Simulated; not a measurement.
The cost of calculations on B63GeN64

The system is a supercell of composition B63GeN64. A run at the HSE06 level (128 atoms, 1×1×1 shifted k mesh) needed 57 s, on one NVIDIA H100 GPU and 4 threads of an AMD EPYC 7R13 (Zen 3), building on an earlier run. Every run below took under a minute.

Cell: 128 atoms, edges of 9.953, 9.953 and 12.991 Å, angles of 90°, 90° and 120°, 8.71 Å³ per atom. Single points with forces, computed with an electronic-structure code. Settings: spin-polarised; total moment held. Each run used one NVIDIA H100 GPU and 4 threads of an AMD EPYC 7R13 (Zen 3).

Method  Basis                         k mesh         Gap (eV)  Largest force (eV/Å)  Net moment (μB)  Wall time  Notes
PBE     PAW (an earlier set), 420 eV  2×2×2 shifted  0.53      0.068                 1.00             26 s       started from an earlier run; also populations, field gradients and analysis of states
r²SCAN  PAW (an earlier set), 500 eV  1×1×1 shifted  1.03      0.660                 1.00             4.3 s
HSE06   PAW (an earlier set), 420 eV  1×1×1 shifted  1.63      0.787                 1.00             57 s       started from an earlier run; also populations, field gradients and analysis of states

No ratio to PBE is drawn for r²SCAN or HSE06, since the runs differ in settings.

Times are wall-clock times, each measured once on a host shared with other jobs, which makes it rough. Other jobs may have used the GPU too. The times of the program are those of a development build of December 2026. With spin, its times can include a search for a lower state. Gaps lie between the cell's highest filled and lowest empty level on the k mesh. The 1×1×1 mesh is coarse, and a denser one would cost more. Results belong to these settings; their convergence is not shown here.
